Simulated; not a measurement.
# K3Cu2O4: results and run times by method

The system is a crystal of composition K3Cu2O4. A run at the r²SCAN level (18 atoms, 7×7×3 k mesh) took 1.8 min, on 1 thread of an Intel Xeon Platinum 8488C (Sapphire Rapids). Every run below took under five minutes.

Cell: 18 atoms, space group Cmcm, edges of 5.415, 5.415 and 10.860 Å, angles of 90°, 90° and 111.5°, 16.46 Å³ per atom. Single points with forces, stress, populations and field gradients, computed with an electronic-structure code. Settings: no spin polarisation. Each run used 1 thread of an Intel Xeon Platinum 8488C (Sapphire Rapids).

| Method | Basis | k mesh | Gap (eV) | Pressure (GPa) | Largest force (eV/Å) | Wall time |
| --- | --- | --- | --- | --- | --- | --- |
| PBE | PAW, 420 eV | 6×6×3 | none | 3.0 | 0.417 | 75 s |
| r²SCAN | PAW, 500 eV | 7×7×3 | none | −0.2 | 0.242 | 1.8 min |

No ratio is drawn from the two times, since the runs differ in settings.

The r²SCAN run was launched with `dft run input.yaml --threads 1 --pin off --max-ram 2560MiB --backend cpu --events-out ev --progress --plain --runs-dir out`.

Times are wall-clock times, each measured once on a shared host, where other jobs can slow it. The times of the program are those of a development build of December 2026. Results belong to these settings; their convergence is not shown here.
